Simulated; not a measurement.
# CH6F2NSi: results and run times by method

CH6F2NSi (SMILES C[NH2+][SiH](F)F) has 11 atoms, and is taken here with a charge of +1 and with spin multiplicity 1. A run at the CCSD(T)/def2-SVP level (104 basis functions) finished in 9.6 s, on 2 threads of an Intel Xeon Platinum 8259CL (Cascade Lake). Every run below took under a minute.

Neighbour distances include: Si–F 1.59 Å, Si–N 1.88 Å, C–N 1.51 Å, Si–H 1.46 Å. Single points, computed with an electronic-structure code. Each run used 2 threads of an Intel Xeon Platinum 8259CL (Cascade Lake).

| Method | Basis | Energy (hartree) | Correlation energy (hartree) | HOMO–LUMO gap (eV) | Wall time | Notes |
| --- | --- | --- | --- | --- | --- | --- |
| PBE0 | def2-TZVPD (251 functions) | −585.25401 | – | 10.89 | 11 s | also forces |
| MP2 | def2-TZVPP (250 functions) | −584.69004 | −1.00077 | – | 6.9 s | 9 frozen orbitals |
| CCSD(T) | def2-SVP (104 functions) | −584.04011 | −0.83570 | – | 9.6 s | 9 frozen orbitals |

No ratio to PBE0/def2-TZVPD is drawn for MP2/def2-TZVPP or CCSD(T)/def2-SVP, since the runs differ in settings.

Another geometry was used too. Neighbour distances include: Si–F 1.57 Å, Si–N 1.88 Å, C–N 1.49 Å, Si–H 1.43 Å. Single point, run with an electronic-structure code. Settings: def2-SVP (104 functions); no search from other starts. r²SCAN-D4 took 1.7 s on 2 threads of an Intel Xeon Platinum 8259CL (Cascade Lake). Result: energy −585.03797 hartree, HOMO–LUMO gap 9.83 eV.

The CCSD(T)/def2-SVP run was launched with `dft run input.yaml --threads 2 --pin off --max-ram 4350MiB --events-out events.jsonl --progress --plain --runs-dir runs`.

Each time is the wall time of a single run on a host shared with other jobs, which makes it rough. The program was a development build of December 2026, and later builds may differ in speed. Unless noted, its times include a search for a lower state from other starts. Results belong to these settings; their convergence is not shown here.
